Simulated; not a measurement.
# Timings for CH4AlBrSi: HF and r²SCAN

CH4AlBrSi (SMILES C[Si][AlH][Br]) has 8 atoms, and is taken here as neutral and with spin multiplicity 1. A run at the r²SCAN-D4/def2-SVP level (102 basis functions) finished in 1.8 s, on 2 threads of an Arm Neoverse V2. Every run below took under ten seconds.

Neighbour distances include: Al–Br 2.29 Å, Al–Si 2.41 Å, Si–C 1.94 Å, Al–H 1.58 Å. Single points, computed with an electronic-structure code. Each one ran with 2 threads of an Arm Neoverse V2.

| Method | Basis | Energy (hartree) | Wall time | Notes |
| --- | --- | --- | --- | --- |
| r²SCAN-D4 | def2-SVP (102 functions) | −3145.98529 | 1.8 s | no search from other starts |
| HF | STO-3G (45 functions) | −3109.02125 | 0.20 s |  |

No ratio is drawn from the two times, since the runs differ in settings.

The r²SCAN-D4/def2-SVP run was launched with `dft run input.yaml --threads 2 --pin off --max-ram 4350MiB --events-out events.jsonl --progress --plain --runs-dir runs`.

Times are wall-clock times, each measured once on a shared host, where other jobs can slow it. The program was a development build of December 2026, and later builds may differ in speed. Unless noted, its times include a search for a lower state from other starts. Results belong to these settings; their convergence is not shown here.
